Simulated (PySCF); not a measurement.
# What revPBE and PBE0 cost for C5H9F2NO

C5H9F2NO (SMILES CNC(=O)C(C)C(F)F) has 18 atoms, and is taken here as neutral and with spin multiplicity 1. An NMR calculation at the PBE0/pcSseg-1 level (198 basis functions) needed 74 s in PySCF, on 1 thread of an Intel Xeon Platinum 8259CL (Cascade Lake). Every run below took under five minutes.

Neighbour distances include: C–F 1.36 Å, C–O 1.21 Å, C–N 1.35 to 1.44 Å, C–C 1.53 Å. NMR calculations with field gradients, run with PySCF 2.14.0 (with in-house routines). Settings: density fitting. Each one ran with 1 thread of an Intel Xeon Platinum 8259CL (Cascade Lake).
- revPBE (def2-SVP, 171 functions): 71 s; mean C shielding 117.9 ppm, mean H shielding 29.10 ppm, HOMO–LUMO gap 5.51 eV
- PBE0 (pcSseg-1, 198 functions; also fields on a grid): 74 s; mean C shielding 108.5 ppm, mean H shielding 28.77 ppm, HOMO–LUMO gap 8.23 eV

No cost ratio is given, since the runs differ in settings.

Times are wall-clock times, each measured once on a host shared with other jobs, which makes it rough. Results belong to these settings; their convergence is not shown here.
